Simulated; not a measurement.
# C7H5NS at 3 levels of theory: results, times and hardware

C7H5NS (SMILES C#Cc1cnccc1S) has 14 atoms, and is taken here as neutral and with spin multiplicity 1. A run at the CCSD(T)/def2-SVP level (155 basis functions) finished in 90 s, on 2 threads of an Arm Neoverse V1. Every run below took under five minutes.

Neighbour distances include: C–S 1.76 Å, C–N 1.33 to 1.34 Å, C–C 1.22 to 1.43 Å, S–H 1.35 Å. Single points, run with an electronic-structure code. Each one ran with 2 threads of an Arm Neoverse V1.

| Method | Basis | Energy (hartree) | Correlation energy (hartree) | Wall time | Notes |
| --- | --- | --- | --- | --- | --- |
| MP2 | def2-TZVPP (360 functions) | −721.47187 | −1.45028 | 25 s | 13 frozen orbitals |
| CCSD(T) | def2-SVP (155 functions) | −720.81155 | −1.28540 | 90 s | 13 frozen orbitals |

No ratio is drawn from the two times, since the runs differ in settings.

Another geometry was used too. Neighbour distances include: C–S 1.76 Å, C–N 1.32 Å, C–C 1.20 to 1.41 Å, S–H 1.34 Å. Single point, run with an electronic-structure code. Settings: def2-SVP (155 functions); no search from other starts. r²SCAN-D4 took 4.8 s on 2 threads of an Arm Neoverse V1. Result: energy −722.04883 hartree, HOMO–LUMO gap 3.98 eV.

The CCSD(T)/def2-SVP run was launched with `dft run input.yaml --threads 2 --pin off --max-ram 5220MiB --events-out events.jsonl --progress --plain --runs-dir runs`.

Each time is the wall time of a single run on a host shared with other jobs, which makes it rough. The times of the program are those of a development build of December 2026. Unless noted, its times include a search for a lower state from other starts. The results hold for the settings shown, and need not be converged.
